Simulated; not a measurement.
BPH at 3 levels of theory: results, times and hardware

BPH (SMILES [BH-]#P) has 3 atoms, and is taken here with a charge of −1 and with spin multiplicity 1. A run at the CCSD(T)/def2-TZVPPD level (102 basis functions) finished in 9.7 s, on 1 thread of an Intel Xeon at 2.5 GHz (Skylake/Cascade Lake).

Neighbour distances: B–P 1.68 Å, B–H 1.21 Å. Single points, run with an electronic-structure code. Each run used 1 thread of an Intel Xeon at 2.5 GHz (Skylake/Cascade Lake).

Method   Basis                        Energy (hartree)  Correlation energy (hartree)  HOMO–LUMO gap (eV)  Wall time  Notes
PBE0     def2-TZVPD (89 functions)    −366.64910        –                             4.38                5.1 s      also forces
CCSD(T)  def2-TZVPPD (102 functions)  −366.29234        −0.29701                      –                   9.7 s      6 frozen orbitals

No cost ratio is given, since the runs differ in settings. A busy host probably lengthened the runs of PBE0/def2-TZVPD and CCSD(T)/def2-TZVPPD.

Another geometry was used too. Neighbour distances: B–P 1.66 Å, B–H 1.17 Å. Single point, run with an electronic-structure code. Settings: def2-SVPD (52 functions); no search from other starts. r²SCAN-D4 took 1.1 s on 1 thread of an Intel Xeon at 2.5 GHz (Skylake/Cascade Lake). Result: energy −366.62757 hartree.

The CCSD(T)/def2-TZVPPD run was launched with:
    dft run input.yaml --threads 1 --pin off --max-ram 2610MiB --events-out events.jsonl --progress --plain --runs-dir runs

Each time is the wall time of a single run on a host shared with other jobs, which makes it rough. The times of the program are those of a development build of December 2026. Unless noted, its times include a search for a lower state from other starts. The results hold for the settings shown, and need not be converged.
